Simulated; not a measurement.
# AlBPF3 at 2 levels of theory: results, times and hardware

AlBPF3 has 6 atoms, and is taken here as neutral and with spin multiplicity 3, which need not be its ground state. A run at the r²SCAN-D4/def2-SVP level (92 basis functions) finished in 3.9 s, on 1 thread of an Intel Xeon Platinum 8488C (Sapphire Rapids). Every run below took under ten seconds.

Neighbour distances include: Al–P 2.42 Å, Al–F 1.65 Å, B–P 1.89 Å, Al–B 2.11 Å. Single points, run with an electronic-structure code. Settings: unrestricted. Each one ran with 1 thread of an Intel Xeon Platinum 8488C (Sapphire Rapids).

| Method | Basis | Energy (hartree) | Wall time | Notes |
| --- | --- | --- | --- | --- |
| r²SCAN-D4 | def2-SVP (92 functions) | −907.66968 | 3.9 s | no search from other starts |
| HF | STO-3G (38 functions) | −894.48119 | 0.48 s |  |

No cost ratio is given, since the runs differ in settings.

The r²SCAN-D4/def2-SVP run was launched with `dft run input.yaml --threads 1 --pin off --max-ram 2610MiB --events-out events.jsonl --progress --plain --runs-dir runs`.

Times are wall-clock times, each measured once on a host shared with other jobs, which makes it rough. The times of the program are those of a development build of December 2026. Unless noted, its times include a search for a lower state from other starts. The results hold for the settings shown, and need not be converged.
